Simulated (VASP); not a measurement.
# What PBE and r²SCAN cost for B2As3

The system is a crystal of composition B2As3. A run at the r²SCAN level (5 atoms, 10×10×4 k mesh) took 7.0 min in VASP, with 1 MPI rank on an AMD EPYC (Zen 5).

Cell: 5 atoms, space group Cm, edges of 3.438, 3.438 and 8.082 Å, angles of 101.9°, 101.9° and 58.5°, 15.82 Å³ per atom. Single points with forces and stress, computed with VASP 6.6.1. Settings: a 10×10×4 k mesh; no spin polarisation.
- PBE (plane waves to 520 eV with PAW (As, B)): 3.6 min with 1 MPI rank on an Intel Xeon Platinum 8259CL (Cascade Lake); no gap, pressure 0.5 GPa, largest force 0.021 eV/Å
- r²SCAN (plane waves to 550 eV with PAW (As, B)): 7.0 min with 1 MPI rank on an AMD EPYC (Zen 5); no gap, pressure −1.8 GPa, largest force 0.121 eV/Å

No cost ratio is given, since the runs differ in hardware and settings. The time of r²SCAN includes a first step with PBE, which took 1.7 min.

Each step of the r²SCAN run was launched with `mpirun -np 1 vasp_std > vasp.out`.

Times are wall-clock times, each measured once on a shared host, where other jobs can slow it. Results belong to these settings; their convergence is not shown here.
